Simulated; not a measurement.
# How long does CCSD(T) take for CH4AlBF2Mg?

CH4AlBF2Mg has 10 atoms, and is taken here as neutral and with spin multiplicity 1. A run at the CCSD(T)/def2-SVP level (112 basis functions) needed 17 s, on 2 threads of an Arm Neoverse V1.

Neighbour distances include: Mg–Al 2.71 Å, Al–F 1.68 to 1.90 Å, Mg–F 1.87 Å, Al–C 2.04 Å. Single points, computed with an electronic-structure code. Each one ran with 2 threads of an Arm Neoverse V1.
- PBE0 (def2-SVPD, 163 functions; also forces): 6.3 s; energy −706.87951 hartree, HOMO–LUMO gap 4.14 eV, dipole 7.16 D
- MP2 (def2-TZVPP, 254 functions; 10 frozen orbitals): 7.2 s; energy −706.62338 hartree, correlation energy −1.06714 hartree
- CCSD(T) (def2-SVP, 112 functions; 10 frozen orbitals): 17 s; energy −705.83779 hartree, correlation energy −0.76300 hartree

No ratio to PBE0/def2-SVPD is drawn for MP2/def2-TZVPP or CCSD(T)/def2-SVP, since the runs differ in settings.

The CCSD(T)/def2-SVP run was launched with `dft run input.yaml --threads 2 --pin off --max-ram 4350MiB --events-out events.jsonl --progress --plain --runs-dir runs`.

Each time is the wall time of a single run on a host shared with other jobs, which makes it rough. The program was a development build of December 2026, and later builds may differ in speed. Unless noted, its times include a search for a lower state from other starts. Results belong to these settings; their convergence is not shown here.
